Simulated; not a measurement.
# C4H5Br: results and run times by method

C4H5Br (SMILES BrC1C2CC12) has 10 atoms, and is taken here as neutral and with spin multiplicity 1. A run at the r²SCAN-D4/def2-SVP level (113 basis functions) finished in 2.1 s, on 2 threads of an Intel Xeon at 2.7 GHz. Every run below took under ten seconds.

Neighbour distances: C–Br 1.93 Å, C–C 1.49 to 1.50 Å, C–H 1.07 to 1.08 Å. Single points, run with an electronic-structure code. Each one ran with 2 threads of an Intel Xeon at 2.7 GHz.

| Method | Basis | Energy (hartree) | Wall time | Notes |
| --- | --- | --- | --- | --- |
| r²SCAN-D4 | def2-SVP (113 functions) | −2728.97951 | 2.1 s | no search from other starts |
| HF | STO-3G (43 functions) | −2697.09164 | 0.41 s |  |

No ratio is drawn from the two times, since the runs differ in settings.

The r²SCAN-D4/def2-SVP run was launched with `dft run input.yaml --threads 2 --pin off --max-ram 4350MiB --events-out events.jsonl --progress --plain --runs-dir runs`.

Times are wall-clock times, each measured once on a shared host, where other jobs can slow it. The program was a development build of December 2026, and later builds may differ in speed. Unless noted, its times include a search for a lower state from other starts. Results belong to these settings; their convergence is not shown here.
